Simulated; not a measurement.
# How long does r²SCAN take for Ti2ReZn?

The system is a crystal of composition Ti2ReZn. A relaxation of cell and atoms at the r²SCAN level (4 atoms, 14×14×14 k mesh) took 91 s, on 1 thread of an Arm Neoverse V2.

Starting cell: 4 atoms, space group Fm-3m, edges of 4.408 Å, angles of 60°, 15.14 Å³ per atom. Relaxations of cell and atoms, computed with an electronic-structure code. Settings: a 14×14×14 k mesh; no spin polarisation.

| Method | Basis | Relaxed volume (Å³/atom) | Gap (eV) | Wall time | Hardware |
| --- | --- | --- | --- | --- | --- |
| PBE | PAW, 420 eV | 15.35 | none | 52 s | 1 thread, Arm Neoverse V1 |
| r²SCAN | PAW, 500 eV | 15.10 | none | 91 s | 1 thread, Arm Neoverse V2 |

No ratio is drawn from the two times, since the runs differ in hardware and settings.

The r²SCAN run was launched with `dft run input.yaml --threads 1 --pin off --max-ram 2560MiB --backend cpu --events-out ev --progress --plain --runs-dir out`.

Times are wall-clock times, each measured once on a host shared with other jobs, which makes it rough. The times of the program are those of a development build of December 2026. The results hold for the settings shown, and need not be converged.
